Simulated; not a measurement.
# The cost of calculations on CH3BClGa

CH3BClGa has 7 atoms, and is taken here as neutral and with spin multiplicity 1. A run at the r²SCAN-D4/def2-SVP level (93 basis functions) took 1.8 s, on 2 threads of an Arm Neoverse V1. Every run below took under ten seconds.

Neighbour distances include: Ga–Cl 2.49 Å, Ga–C 2.47 Å, B–Cl 1.81 Å, B–C 1.46 Å. Single points, computed with an electronic-structure code. Each one ran with 2 threads of an Arm Neoverse V1.

| Method | Basis | Energy (hartree) | Wall time | Notes |
| --- | --- | --- | --- | --- |
| r²SCAN-D4 | def2-SVP (93 functions) | −2449.32462 | 1.8 s | no search from other starts |
| HF | STO-3G (40 functions) | −2418.93949 | 0.93 s |  |

No cost ratio is given, since the runs differ in settings.

The r²SCAN-D4/def2-SVP run was launched with `dft run input.yaml --threads 2 --pin off --max-ram 4350MiB --events-out events.jsonl --progress --plain --runs-dir runs`.

Each time is the wall time of a single run on a shared host, where other jobs can slow it. The program was a development build of December 2026, and later builds may differ in speed. Unless noted, its times include a search for a lower state from other starts. The results hold for the settings shown, and need not be converged.
